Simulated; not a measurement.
Timings for Sn4Te3: PBE and PBE0

Sn4Te3 has 7 atoms, and is taken here with a charge of −1 and with spin multiplicity 2. A run at the PBE0-D4/def2-SVP level (182 basis functions) finished in 42 s, on 4 threads of an Arm Neoverse V1. Every run below took under a minute.

Neighbour distances: Sn–Te 2.92 to 2.97 Å, Sn–Sn 3.26 Å. Single points, run with an electronic-structure code. Settings: def2-SVP (182 functions); unrestricted; no search from other starts; core potential. Hardware for each run: 4 threads of an Arm Neoverse V1.

Method   Energy (hartree)  Wall time  Notes
PBE-D4   −1661.66530       26 s       started from an earlier run
PBE0-D4  −1661.73464       42 s

No ratio is drawn from the two times, since the runs differ in settings. The highest filled level lies above zero in at least one run, where the extra charge is then held only by the finite basis.

The PBE0-D4 run was launched with:
    dft run in.yaml --threads 4 --pin off --events-out ev --progress --plain --max-ram 4787MiB

Times are wall-clock times, each measured once on a shared host, where other jobs can slow it. The times of the program are those of a development build of December 2026. The results hold for the settings shown, and need not be converged.
